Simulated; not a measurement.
# GeI2F2 at 2 levels of theory: results, times and hardware

GeI2F2 has 5 atoms, and is taken here with a charge of +1 and with spin multiplicity 2. A run at the RPA@HF/def2-SVP level (112 basis functions) finished in 50 s, on 4 threads of an AMD EPYC 7R43 (Zen 3).

Neighbour distances: Ge–I 2.47 Å, Ge–F 1.72 Å. Single points, computed with an electronic-structure code. Settings: core potential. Hardware for each run: 4 threads of an AMD EPYC 7R43 (Zen 3).

| Method | Basis | Energy (hartree) | Correlation energy (hartree) | Wall time | Notes |
| --- | --- | --- | --- | --- | --- |
| r²SCAN50-D3(BJ)-ATM | def2-SVPD (154 functions) | −2871.40647 | – | 53 s | unrestricted; density fitting; also forces |
| RPA@HF | def2-SVP (112 functions) | −2867.83811 | −0.93517 | 50 s | no frozen orbitals; restricted open-shell |

No cost ratio is given, since the runs differ in settings.

The RPA@HF/def2-SVP run was launched with `dft run in.yaml --threads 4 --pin off --events-out ev --progress --plain --max-ram 10444MiB`.

Times are wall-clock times, each measured once on a host shared with other jobs, which makes it rough. The times of the program are those of a development build of December 2026. Unless noted, its times include a search for a lower state from other starts. Results belong to these settings; their convergence is not shown here.
